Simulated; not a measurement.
# Timings for Tl9SbTe6: PBE, HSE06 and more

The system is a crystal of composition Tl9SbTe6. A run at the HSE06 level (16 atoms, 2×2×2 k mesh) needed 4.1 min, on one NVIDIA H100 GPU and 2 threads of an AMD EPYC 7R13 (Zen 3). Every run below took under five minutes.

Cell: 16 atoms, space group I4, edges of 9.084 Å, angles of 121.7°, 121.7° and 87°, 32.22 Å³ per atom. Single points with forces, stress and bands on a path, run with an electronic-structure code. Settings: no spin polarisation. Each one ran with one NVIDIA H100 GPU and 2 threads of an AMD EPYC 7R13 (Zen 3).
- PBE (plane waves to 420 eV with PAW; 4×4×4 mesh): 22 s; gap 0.56 eV, pressure 1.6 GPa, largest force 0.096 eV/Å
- r²SCAN (plane waves to 500 eV with PAW; 4×4×4 mesh): 41 s; gap 0.74 eV, pressure 1.0 GPa, largest force 0.018 eV/Å
- HSE06 (plane waves to 420 eV with PAW; 2×2×2 mesh): 4.1 min; gap 0.90 eV, pressure 0.7 GPa, largest force 0.187 eV/Å
- PBE0 (plane waves to 420 eV with PAW; 2×2×2 mesh): 2.5 min; gap 1.46 eV, pressure 0.7 GPa, largest force 0.184 eV/Å

No ratio to PBE is drawn for r²SCAN, HSE06 or PBE0, since the runs differ in settings.

Starting cell: 16 atoms, space group I4/m, edges of 9.041 Å, angles of 121.7°, 121.7° and 87°, 31.76 Å³ per atom. Relaxation of cell and atoms, run with an electronic-structure code. Settings: plane waves to 500 eV with PAW; a 4×4×4 k mesh; no spin polarisation. r²SCAN+rVV10 took 4.3 min on one NVIDIA H100 GPU and 2 threads of an AMD EPYC 7R13 (Zen 3). Result: relaxed volume 32.22 Å³/atom, gap 0.72 eV.

Times are wall-clock times, each measured once on a host shared with other jobs, which makes it rough. Other jobs may have used the GPU too. The program was a development build of December 2026, and later builds may differ in speed. Gaps are read on the k mesh, which can miss the band edges. Results belong to these settings; their convergence is not shown here.
